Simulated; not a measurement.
# C2BFZn: results and run times by method

C2BFZn (SMILES FC#C[B+][Zn]) has 5 atoms, and is taken here with a charge of +1 and with spin multiplicity 2. A run at the CCSD(T)/def2-SVP level (87 basis functions) finished in 39 s, on 2 threads of an Arm Neoverse V1.

Neighbour distances: Zn–B 2.11 Å, C–F 1.23 Å, C–C 1.23 Å, B–C 1.44 Å. Single points, run with an electronic-structure code. Settings: unrestricted. Each one ran with 2 threads of an Arm Neoverse V1.
- MP2 (def2-TZVPP, 188 functions; 9 frozen orbitals): 30 s; energy −1978.73069 hartree, correlation energy −1.39788 hartree
- CCSD(T) (def2-SVP, 87 functions; 9 frozen orbitals): 39 s; energy −1977.69886 hartree, correlation energy −0.84939 hartree

No ratio is drawn from the two times, since the runs differ in settings.

Another geometry was used too. Neighbour distances: Zn–B 2.02 Å, C–F 1.24 Å, C–C 1.23 Å, B–C 1.42 Å. Single point, computed with an electronic-structure code. Settings: def2-SVP (87 functions); unrestricted; no search from other starts. r²SCAN-D4 took 4.5 s on 2 threads of an Arm Neoverse V1. Result: energy −1979.32272 hartree.

The CCSD(T)/def2-SVP run was launched with `dft run input.yaml --threads 2 --pin off --max-ram 4350MiB --events-out events.jsonl --progress --plain --runs-dir runs`.

Times are wall-clock times, each measured once on a shared host, where other jobs can slow it. The program was a development build of December 2026, and later builds may differ in speed. Unless noted, its times include a search for a lower state from other starts. Results belong to these settings; their convergence is not shown here.
